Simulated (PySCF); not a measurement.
# C6H16O2Si: results and run times by method

C6H16O2Si (SMILES CO[SiH2]OCC(C)(C)C) has 25 atoms, and is taken here as neutral and with spin multiplicity 1. An NMR calculation at the B3LYP/pcSseg-1 level (240 basis functions) took 89 s in PySCF, on 1 thread of an Arm Neoverse N1. Every run below took under five minutes.

Neighbour distances include: Si–O 1.65 to 1.66 Å, C–O 1.40 Å, C–C 1.53 Å, Si–H 1.49 Å. NMR calculations, computed with PySCF 2.14.0 (with in-house routines). Settings: pcSseg-1 (240 functions); density fitting. Hardware for each run: 1 thread of an Arm Neoverse N1.
- B3LYP: 89 s; mean C shielding 136.9 ppm, mean H shielding 29.15 ppm, HOMO–LUMO gap 8.53 eV
- PBE0 (also field gradients): 1.8 min; mean C shielding 143.1 ppm, mean H shielding 29.04 ppm, HOMO–LUMO gap 9.05 eV

No cost ratio is given, since the runs differ in settings.

Each time is the wall time of a single run on a host shared with other jobs, which makes it rough. The results hold for the settings shown, and need not be converged.
